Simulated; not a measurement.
How long does CCSD(T) take for BPHO?

BPHO has 4 atoms, and is taken here with a charge of +1 and with spin multiplicity 1. A run at the CCSD(T)/def2-QZVPP level (214 basis functions) needed 43 min, on 1 thread of an Arm Neoverse N1.

Neighbour distances: B–P 1.74 Å, B–O 1.31 Å, O–H 0.96 Å. Single points, computed with an electronic-structure code.

Method    Basis                       Energy (hartree)  Correlation energy (hartree)  Wall time  Hardware                   Notes
PBE       cc-pVDZ (51 functions)      −441.41089        –                             6.5 s      1 thread, Arm Neoverse V1  unrestricted
B97M-V    cc-pVDZ (51 functions)      −441.59097        –                             23 s       1 thread, Arm Neoverse V1  unrestricted
r²SCAN    cc-pVDZ (51 functions)      −441.60890        –                             16 s       1 thread, Arm Neoverse V1  unrestricted; also forces
HF        cc-pVDZ (51 functions)      −440.58493        –                             3.1 s      1 thread, Arm Neoverse V1  unrestricted
B3LYP     cc-pVDZ (51 functions)      −441.70839        –                             7.0 s      1 thread, Arm Neoverse V1  unrestricted
HSE06     cc-pVDZ (51 functions)      −441.43099        –                             7.5 s      1 thread, Arm Neoverse V1  unrestricted
ωB97M-V   cc-pVDZ (51 functions)      −441.63660        –                             33 s       1 thread, Arm Neoverse V1  unrestricted; also forces
B2PLYP    cc-pVDZ (51 functions)      −441.46900        –                             16 s       1 thread, Arm Neoverse V1  7 frozen orbitals; unrestricted
MP2       cc-pVDZ (51 functions)      −440.90233        −0.31739                      4.0 s      1 thread, Arm Neoverse V1  7 frozen orbitals; unrestricted
RPA@PBE   cc-pVDZ (51 functions)      −441.09443        −0.54028                      7.5 s      1 thread, Arm Neoverse V1  7 frozen orbitals; unrestricted
CCSD(T)   cc-pVDZ (51 functions)      −440.92477        −0.38074                      8.0 s      1 thread, Arm Neoverse V1  7 frozen orbitals; also forces
CCSD(T)   def2-QZVPP (214 functions)  −441.09987        −0.49859                      43 min     1 thread, Arm Neoverse N1  7 frozen orbitals
CCSDT(Q)  cc-pVDZ (51 functions)      −440.92934        −0.38531                      58 s       1 thread, Arm Neoverse V1  7 frozen orbitals

No ratio to PBE/cc-pVDZ is drawn for the higher levels, because of different hardware or settings or searches for a lower state. ⟨S²⟩ of the unrestricted determinant reaches 1.02, against 0.00 for a pure spin state. CCSDT(Q)/cc-pVDZ lies 4.57 millihartree below CCSD(T)/cc-pVDZ.

The CCSD(T)/def2-QZVPP run was launched with:
    dft run in.yaml --threads 1 --pin off --events-out ev --progress --plain --max-ram 2393MiB

Each time is the wall time of a single run on a host shared with other jobs, which makes it rough. The program was a development build of December 2026, and later builds may differ in speed. Unless noted, its times include a search for a lower state from other starts. The results hold for the settings shown, and need not be converged.
